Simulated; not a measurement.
# Timings for Be9Te9: PBE, HSE06 and more

The system is a slab of composition Be9Te9. A run at the HSE06 level (18 atoms, 6×4×1 k mesh) took 12 min, on 4 threads of an Intel Xeon at 2.7 GHz.

Cell: 18 atoms, edges of 4.005, 5.665 and 30.022 Å, angles of 90°. Single points with fields on a grid, run with an electronic-structure code. Settings: plane waves to 420 eV with PAW (an earlier set); no spin polarisation. Hardware for each run: 4 threads of an Intel Xeon at 2.7 GHz.

| Method | k mesh | Gap (eV) | Largest force (eV/Å) | Wall time | Notes |
| --- | --- | --- | --- | --- | --- |
| PBE | 10×8×1 | 1.65 | 0.006 | 83 s | also forces |
| HSE06 | 6×4×1 | 2.35 | – | 12 min |  |

No ratio is drawn from the two times, since the runs differ in settings.

Another structure of this composition, at the start: 18 atoms, edges of 3.986, 5.637 and 29.944 Å, angles of 90°. Relaxation of the atoms, run with an electronic-structure code. Settings: plane waves to 500 eV with PAW (an earlier set); a 5×4×1 k mesh; no spin polarisation. r²SCAN+rVV10 took 6.3 min on 4 threads of an Intel Xeon at 2.7 GHz. Result: gap 2.20 eV.

The HSE06 run was launched with `dft run input.yaml --threads 4 --pin off --max-ram 12288MiB --backend cpu --events-out ev --progress --plain --runs-dir out`.

Times are wall-clock times, each measured once on a shared host, where other jobs can slow it. The times of the program are those of a development build of December 2026. Gaps lie between the cell's highest filled and lowest empty level on the k mesh. The results hold for the settings shown, and need not be converged.
